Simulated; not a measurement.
# CH5OSSi at 2 levels of theory: results, times and hardware

CH5OSSi (SMILES C=[S+][SiH2]O) has 9 atoms, and is taken here with a charge of +1 and with spin multiplicity 1. A run at the r²SCAN-D4/def2-SVP level (89 basis functions) needed 4.5 s, on 1 thread of an Arm Neoverse N1.

Neighbour distances include: Si–S 2.33 Å, C–S 1.61 Å, Si–O 1.60 Å, Si–H 1.45 Å. Single points, run with an electronic-structure code. Each one ran with 1 thread of an Arm Neoverse N1.
- r²SCAN-D4 (def2-SVP, 89 functions; no search from other starts): 4.5 s; energy −803.34205 hartree
- HF (STO-3G, 33 functions): 0.30 s; energy −792.73852 hartree

No ratio is drawn from the two times, since the runs differ in settings.

The r²SCAN-D4/def2-SVP run was launched with `dft run input.yaml --threads 1 --pin off --max-ram 2610MiB --events-out events.jsonl --progress --plain --runs-dir runs`.

Times are wall-clock times, each measured once on a shared host, where other jobs can slow it. The times of the program are those of a development build of December 2026. Unless noted, its times include a search for a lower state from other starts. The results hold for the settings shown, and need not be converged.
